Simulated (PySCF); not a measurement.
# GdF4 at 4 levels of theory: results, times and hardware

GdF4 has 5 atoms, and is taken here with a charge of −1 and with spin multiplicity 1. A run at the B3LYP level (89 basis functions) needed 5.9 s in PySCF, on 2 threads of an Arm Neoverse V2, building on an earlier run. Every run below took under a minute.

Neighbour distances: Gd–F 2.11 Å. Single points with forces, run with PySCF 2.14.0. Settings: Gd lcecp-1-SVP with ECP53, F def2-SVP (89 functions); density fitting; 7 f electrons in the core, outside the multiplicity; started from an earlier run. Each one ran with 2 threads of an Arm Neoverse V2.
- BLYP: 4.5 s; energy −435.31962 hartree, HOMO–LUMO gap 5.94 eV
- B3LYP: 5.9 s; energy −435.38963 hartree, HOMO–LUMO gap 8.02 eV
- CAM-B3LYP: 6.4 s; energy −435.25493 hartree, HOMO–LUMO gap 10.66 eV
- TPSSh: 11 s; energy −435.34822 hartree, HOMO–LUMO gap 7.37 eV

No ratio to BLYP is drawn for B3LYP, CAM-B3LYP or TPSSh, because of a start from an earlier run.

The B3LYP run was launched with `OMP_NUM_THREADS=2 python run.py`.

Times are wall-clock times, each measured once on a host shared with other jobs, which makes it rough. Results belong to these settings; their convergence is not shown here.
